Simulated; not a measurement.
# What PBE and PBE0 cost for K6

K6 has 6 atoms, and is taken here with a charge of +1 and with spin multiplicity 2. A run at the PBE0/def2-TZVP level (198 basis functions) finished in 45 s, on 4 threads of an Arm Neoverse V1, building on an earlier run. Every run below took under a minute.

Neighbour distances: K–K 4.37 to 4.57 Å. Single points, computed with an electronic-structure code. Settings: def2-TZVP (198 functions); unrestricted; no search from other starts; started from an earlier run. Hardware for each run: 4 threads of an Arm Neoverse V1.
- PBE: 37 s; energy −3598.11634 hartree
- r²SCAN: 55 s; energy −3599.18751 hartree
- PBE0: 45 s; energy −3598.39921 hartree

No ratio to PBE is drawn for r²SCAN or PBE0, because of a start from an earlier run. ⟨S²⟩ of the unrestricted determinant reaches 1.32, against 0.75 for a pure spin state.

The PBE0 run was launched with `dft run in.yaml --threads 4 --pin off --events-out ev --progress --plain --max-ram 3916MiB`.

Each time is the wall time of a single run on a host shared with other jobs, which makes it rough. The times of the program are those of a development build of December 2026. The results hold for the settings shown, and need not be converged.
